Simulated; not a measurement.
# How long does B3LYP take for GeH3OCl3?

GeH3OCl3 has 8 atoms, and is taken here as neutral and with spin multiplicity 1. A geometry optimisation at the B3LYP-D4/def2-SVP level (115 basis functions) finished in 2.3 min, on 2 threads of an Arm Neoverse V1. Every run below took under five minutes.

Neighbour distances at the start: Ge–Cl 2.14 to 2.16 Å, Ge–O 1.82 Å, O–H 0.97 Å, H–H 0.70 Å. No bond of normal length joins GeHOCl3 and H2, which come within 2.27 Å. Geometry optimisation, computed with an electronic-structure code. Settings: def2-SVP (115 functions). B3LYP-D4 took 2.3 min on 2 threads of an Arm Neoverse V1. Result: energy −3534.09892 hartree, dipole 1.50 D.

Neighbour distances at the start: Ge–Cl 2.14 to 2.16 Å, Ge–O 1.77 Å, O–H 0.98 Å, H–H 0.72 Å. No bond of normal length joins GeHOCl3 and H2, which come within 2.22 Å. Geometry optimisation, computed with an electronic-structure code. Settings: def2-SVP (115 functions). PBE took 46 s on 4 threads of an Arm Neoverse N1. Result: energy −3533.03513 hartree, dipole 1.48 D.

The B3LYP-D4 run was launched with `dft run input.yaml --threads 2 --pin off --max-ram 3072MiB --backend cpu --events-out ev --progress --plain --runs-dir out`.

Each time is the wall time of a single run on a shared host, where other jobs can slow it. The times of the program are those of a development build of December 2026. Unless noted, its times include a search for a lower state from other starts. The results hold for the settings shown, and need not be converged.
